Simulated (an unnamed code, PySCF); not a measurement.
C7H6Cl: results and run times by method

C7H6Cl (SMILES [CH2+]c1ccccc1Cl) has 14 atoms, and is taken here with a charge of +1 and with spin multiplicity 1. A run at the CCSD(T)/def2-SVP level (146 basis functions) took 34 s in the unnamed code, on 4 threads of an Arm Neoverse V1.

Neighbour distances: C–Cl 1.71 Å, C–C 1.37 to 1.46 Å, C–H 1.09 Å. Single points, computed with the unnamed code. Each one ran with 4 threads of an Arm Neoverse V1.

Method   Basis                       Energy (hartree)  Correlation energy (hartree)  Wall time  Notes
MP2      def2-TZVPP (343 functions)  −729.15194        −1.25608                      12 s       12 frozen orbitals
CCSD(T)  def2-SVP (146 functions)    −728.56497        −1.12163                      34 s       12 frozen orbitals

No cost ratio is given, since the runs differ in settings.

Another geometry was used too. Neighbour distances: C–Cl 1.70 Å, C–C 1.36 to 1.50 Å, C–H 1.01 to 1.13 Å. The geometry need not be a minimum. NMR calculation, computed with PySCF 2.14.0 (with in-house routines). Settings: pcSseg-1 (173 functions); density fitting; PBE0. Result: mean C shielding 15.1 ppm, mean H shielding 22.57 ppm, HOMO–LUMO gap 3.51 eV.

Another geometry was used too. Neighbour distances: C–Cl 1.69 Å, C–C 1.36 to 1.46 Å, C–H 1.08 Å. Single point, computed with the unnamed code. Settings: def2-SVP (146 functions); no search from other starts. r²SCAN-D4 took 2.2 s on 4 threads of an Arm Neoverse V1. Result: energy −729.71892 hartree.

The CCSD(T)/def2-SVP run was launched with:
    dft run input.yaml --threads 4 --pin off --max-ram 7830MiB --events-out events.jsonl --progress --plain --runs-dir runs

Times are wall-clock times, each measured once on a host shared with other jobs, which makes it rough. The times of the unnamed code are those of a development build of December 2026. Unless noted, its times include a search for a lower state from other starts. The results hold for the settings shown, and need not be converged.
